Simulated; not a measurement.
# What PBE and RPA@PBE cost for C15H15Br3CrN3

C15H15Br3CrN3 has 37 atoms, and is taken here as neutral and with spin multiplicity 2. A run at the RPA@PBE/def2-SVP level (454 basis functions) finished in 48 s, on one NVIDIA H100 GPU and 2 threads of an AMD EPYC 7R13 (Zen 3), building on an earlier run. Every run below took under five minutes.

Neighbour distances include: Cr–Br 2.42 to 2.43 Å, Cr–N 2.12 to 2.18 Å, C–N 1.35 to 1.36 Å, C–C 1.40 Å. Single points, run with an electronic-structure code. Settings: unrestricted; no search from other starts. Hardware for each run: one NVIDIA H100 GPU and 2 threads of an AMD EPYC 7R13 (Zen 3).

| Method | Basis | Energy (hartree) | Correlation energy (hartree) | Wall time | Notes |
| --- | --- | --- | --- | --- | --- |
| PBE-D4 | def2-TZVP (837 functions) | −9510.02356 | – | 36 s | density fitting; started from an earlier run |
| r²SCAN-D4 | def2-TZVP (837 functions) | −9511.82053 | – | 57 s | density fitting; started from an earlier run |
| HF | STO-3G (177 functions) | −9397.51300 | – | 17 s |  |
| B3LYP-D4 | def2-TZVP (837 functions) | −9512.48006 | – | 53 s | density fitting; started from an earlier run |
| PBE0-D4 | def2-TZVP (837 functions) | −9510.32857 | – | 44 s | density fitting; started from an earlier run |
| r²SCANh-D4 | def2-TZVP (837 functions) | −9511.75828 | – | 77 s | density fitting; started from an earlier run |
| MP2 | def2-SVP (454 functions) | −9502.52345 | −3.35665 | 50 s | 50 frozen orbitals; started from an earlier run |
| RPA@PBE | def2-SVP (454 functions) | −9504.23864 | −5.40017 | 48 s | 50 frozen orbitals; started from an earlier run |

No ratio to PBE-D4/def2-TZVP is drawn for the higher levels, because of different settings or a start from an earlier run. ⟨S²⟩ of the unrestricted determinant reaches 4.49, against 0.75 for a pure spin state.

The RPA@PBE/def2-SVP run was launched with `dft run in.yaml --threads 2 --pin off --events-out ev --progress --plain --max-ram 32768MiB --backend cuda --devices 0, --max-vram 18GiB`.

Each time is the wall time of a single run on a shared host, where other jobs can slow it. Other jobs may have used the GPU too. The program was a development build of December 2026, and later builds may differ in speed. Results belong to these settings; their convergence is not shown here.
